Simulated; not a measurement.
# C2H8ClGaSi: results and run times by method

C2H8ClGaSi (SMILES [SiH3][CH2][GaH][CH2]Cl) has 13 atoms, and is taken here as neutral and with spin multiplicity 1. A run at the CCSD(T)/def2-SVP level (136 basis functions) took 58 s, on 2 threads of an AMD EPYC (Zen 3).

Neighbour distances include: Ga–C 1.97 to 2.00 Å, C–Cl 1.82 Å, Si–C 1.89 Å, Ga–H 1.58 Å. Single points, computed with an electronic-structure code. Hardware for each run: 2 threads of an AMD EPYC (Zen 3).
- MP2 (def2-TZVPP, 306 functions; 21 frozen orbitals): 28 s; energy −2753.01878 hartree, correlation energy −0.90071 hartree
- CCSD(T) (def2-SVP, 136 functions; 21 frozen orbitals): 58 s; energy −2752.33684 hartree, correlation energy −0.81683 hartree

No cost ratio is given, since the runs differ in settings.

The CCSD(T)/def2-SVP run was launched with `dft run input.yaml --threads 2 --pin off --max-ram 5220MiB --events-out events.jsonl --progress --plain --runs-dir runs`.

Each time is the wall time of a single run on a shared host, where other jobs can slow it. The times of the program are those of a development build of December 2026. Unless noted, its times include a search for a lower state from other starts. Results belong to these settings; their convergence is not shown here.
